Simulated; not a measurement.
# C12H11IO at 6 levels of theory: results, times and hardware

C12H11IO has 25 atoms, and is taken here as neutral and with spin multiplicity 1. A run at the RPA@PBE/def2-SVP level (263 basis functions) took 21 s, on 4 threads of an Arm Neoverse V2, building on an earlier run. Every run below took under a minute.

Neighbour distances include: O–I 2.14 Å, C–I 2.25 Å, C–C 1.40 to 1.41 Å, O–H 0.98 Å. Single points, run with an electronic-structure code. Settings: no search from other starts; core potential; started from an earlier run. Each one ran with 4 threads of an Arm Neoverse V2.
- PBE-D4 (def2-SVP, 263 functions): 5.5 s; energy −835.64095 hartree, HOMO–LUMO gap 2.41 eV
- r²SCAN-D4 (def2-TZVP, 519 functions): 24 s; energy −836.70946 hartree, HOMO–LUMO gap 2.62 eV
- HF (def2-TZVP, 519 functions): 48 s; energy −832.33218 hartree, HOMO–LUMO gap 9.71 eV
- PBE0-D4 (def2-SVP, 263 functions): 11 s; energy −835.69001 hartree, HOMO–LUMO gap 4.19 eV
- MP2 (def2-SVP, 263 functions; 17 frozen orbitals): 14 s; energy −833.65262 hartree, correlation energy −1.92539 hartree
- RPA@PBE (def2-SVP, 263 functions; 17 frozen orbitals): 21 s; energy −834.59196 hartree, correlation energy −2.97281 hartree

No ratio to PBE-D4/def2-SVP is drawn for the higher levels, because of different settings or a start from an earlier run.

The RPA@PBE/def2-SVP run was launched with `dft run in.yaml --threads 4 --pin off --events-out ev --progress --plain --max-ram 6963MiB`.

Times are wall-clock times, each measured once on a shared host, where other jobs can slow it. The times of the program are those of a development build of December 2026. Results belong to these settings; their convergence is not shown here.
